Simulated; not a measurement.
# What r²SCAN and CCSD(T) cost for C6H3FGe

C6H3FGe (SMILES C#CC#[C][GeH]([F])[C]#C) has 11 atoms, and is taken here as neutral and with spin multiplicity 1. A run at the CCSD(T)/def2-SVP level (145 basis functions) took 91 s, on 2 threads of an Arm Neoverse V1. Every run below took under five minutes.

Neighbour distances include: Ge–F 1.74 Å, Ge–C 1.89 Å, C–C 1.22 to 1.37 Å, Ge–H 1.53 Å. Single points, run with an electronic-structure code. Each run used 2 threads of an Arm Neoverse V1.

| Method | Basis | Energy (hartree) | Correlation energy (hartree) | Wall time | Notes |
| --- | --- | --- | --- | --- | --- |
| MP2 | def2-TZVPP (307 functions) | −2405.13897 | −1.38761 | 20 s | 16 frozen orbitals |
| CCSD(T) | def2-SVP (145 functions) | −2404.31543 | −1.21787 | 91 s | 16 frozen orbitals |

No ratio is drawn from the two times, since the runs differ in settings.

Another geometry was used too. Neighbour distances include: Ge–F 1.75 Å, Ge–C 1.89 to 1.90 Å, C–C 1.20 to 1.36 Å, Ge–H 1.50 Å. Single point, computed with an electronic-structure code. Settings: def2-SVP (145 functions); no search from other starts. r²SCAN-D4 took 3.9 s on 2 threads of an Arm Neoverse V1. Result: energy −2406.42563 hartree, HOMO–LUMO gap 4.57 eV.

The CCSD(T)/def2-SVP run was launched with `dft run input.yaml --threads 2 --pin off --max-ram 6090MiB --events-out events.jsonl --progress --plain --runs-dir runs`.

Each time is the wall time of a single run on a shared host, where other jobs can slow it. The times of the program are those of a development build of December 2026. Unless noted, its times include a search for a lower state from other starts. Results belong to these settings; their convergence is not shown here.
